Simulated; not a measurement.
How long does r²SCAN take for SnSi2H4?

SnSi2H4 (SMILES [H+].[H+].[H+].[SiH]#[Si][Sn-3]) has 7 atoms, and is taken here as neutral and with spin multiplicity 1. A run at the r²SCAN-D4/def2-SVP level (82 basis functions) needed 4.2 s, on 1 thread of an Arm Neoverse N1. Every run below took under ten seconds.

Neighbour distances: Sn–Si 2.75 Å, Si–Si 2.30 Å, Si–H 1.50 Å. No bond of normal length joins SnSi2H, H, H and H, which come within 2.29 Å. Single points, run with an electronic-structure code. Each one ran with 1 thread of an Arm Neoverse N1.

Method     Basis                    Energy (hartree)  HOMO–LUMO gap (eV)  Wall time  Notes
r²SCAN-D4  def2-SVP (82 functions)  −795.29158        0.75                4.2 s      no search from other starts; core potential
HF         STO-3G (49 functions)    −6536.37625       –                   1.8 s

No ratio is drawn from the two times, since the runs differ in settings.

The r²SCAN-D4/def2-SVP run was launched with:
    dft run input.yaml --threads 1 --pin off --max-ram 2610MiB --events-out events.jsonl --progress --plain --runs-dir runs

Times are wall-clock times, each measured once on a host shared with other jobs, which makes it rough. The times of the program are those of a development build of December 2026. Unless noted, its times include a search for a lower state from other starts. Results belong to these settings; their convergence is not shown here.
